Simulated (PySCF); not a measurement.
# What ωB97X and PBE0 cost for C4H11BO2

C4H11BO2 (SMILES CCB(OC)OC) has 18 atoms, and is taken here as neutral and with spin multiplicity 1. A TDDFT calculation at the PBE0/def2-SVPD level (234 basis functions) needed 45 s in PySCF, on 1 thread of an Intel Xeon Platinum 8375C (Ice Lake). Every run below took under a minute.

Neighbour distances include: C–O 1.40 to 1.41 Å, B–O 1.35 to 1.37 Å, C–C 1.53 Å, B–C 1.60 Å. TDDFT calculation with polarisability and fields on a grid, run with PySCF 2.14.0 (with in-house routines). Settings: def2-SVPD (234 functions); density fitting. PBE0 (6 singlets and 2 triplets) took 45 s on 1 thread of an Intel Xeon Platinum 8375C (Ice Lake). Result: lowest singlet excitation 7.41 eV, HOMO–LUMO gap 8.55 eV.

Another geometry was used too. Neighbour distances include: C–O 1.40 to 1.41 Å, B–O 1.36 to 1.37 Å, C–C 1.52 Å, B–C 1.58 Å. Single point, run with PySCF 2.14.0 (with in-house routines). Settings: ma-def2-SVP (181 functions); density fitting; continuum solvent, dichloromethane. ωB97X-D3(BJ) took 11 s on 1 thread of an Arm Neoverse V2. Result: energy −334.34927 hartree, HOMO–LUMO gap 12.05 eV, dipole 1.94 D.

Each time is the wall time of a single run on a host shared with other jobs, which makes it rough. The results hold for the settings shown, and need not be converged.
